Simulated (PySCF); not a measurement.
# How long does G₀W₀@SVWN5 take for C3H8B?

C3H8B (SMILES [BH3-]C=CC) has 12 atoms, and is taken here with a charge of −1 and with spin multiplicity 1. A run at the G₀W₀@SVWN5/aug-pc-1 level (164 basis functions) took 1.8 min in PySCF, on 1 thread of an Arm Neoverse V1. Every run below took under five minutes.

Neighbour distances: C–C 1.32 to 1.51 Å, B–C 1.61 Å, C–H 1.09 to 1.10 Å, B–H 1.22 to 1.23 Å. NMR calculations, run with PySCF 2.14.0 (with in-house routines). Settings: pcSseg-1 (108 functions); density fitting.

| Method | Mean C shielding (ppm) | Mean H shielding (ppm) | HOMO–LUMO gap (eV) | Wall time | Hardware | Notes |
| --- | --- | --- | --- | --- | --- | --- |
| revPBE | 80.3 | 29.24 | 5.31 | 5.4 s | 1 thread, Arm Neoverse V1 | continuum solvent, benzene |
| PBE0 | 81.5 | 29.22 | 6.86 | 5.9 s | 1 thread, Arm Neoverse V2 | also field gradients |

No ratio is drawn from the two times, since the runs differ in hardware and settings.

Another geometry was used too. Neighbour distances: C–C 1.33 to 1.50 Å, B–C 1.62 Å, C–H 1.09 to 1.10 Å, B–H 1.23 Å. Single point, computed with PySCF 2.14.0. Settings: aug-pc-1 (164 functions). G₀W₀@SVWN5 took 1.8 min on 1 thread of an Arm Neoverse V1. Result: HOMO–LUMO gap 6.21 eV.

The GW gap is that between quasiparticle levels.

The G₀W₀@SVWN5/aug-pc-1 run was launched with `OMP_NUM_THREADS=1 python job.py`.

Times are wall-clock times, each measured once on a shared host, where other jobs can slow it. The results hold for the settings shown, and need not be converged.
